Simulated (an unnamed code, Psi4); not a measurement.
# BSiH4OF: PBE and PBE0

BSiH4OF has 8 atoms, and is taken here with a charge of −1 and with spin multiplicity 2. A run at the PBE0/def2-TZVPD level (196 basis functions) finished in 6.3 s in the unnamed code, on 2 threads of an Intel Xeon at 2.7 GHz.

Neighbour distances include: Si–O 1.69 Å, B–F 1.33 Å, B–O 1.34 Å, Si–H 1.48 to 1.49 Å. Single point, run with the unnamed code. Settings: def2-TZVPD (196 functions); unrestricted; no search from other starts. PBE0 took 6.3 s on 2 threads of an Intel Xeon at 2.7 GHz. Result: energy −491.67811 hartree.

Another geometry was used too. Neighbour distances include: Si–O 1.71 Å, B–F 1.34 Å, B–O 1.35 Å, Si–H 1.50 Å. Single point, computed with Psi4 1.11. Settings: def2-SVPD (122 functions); unrestricted; density fitting; PBE. Result: energy −491.30159 hartree.

The highest filled level lies above zero in at least one run, where the extra charge is then held only by the finite basis.

The PBE0/def2-TZVPD run was launched with `dft run input.yaml --threads 2 --pin off --max-ram 4350MiB --events-out events.jsonl --progress --plain --runs-dir runs`.

Each time is the wall time of a single run on a host shared with other jobs, which makes it rough. The times of the unnamed code are those of a development build of December 2026. The results hold for the settings shown, and need not be converged.
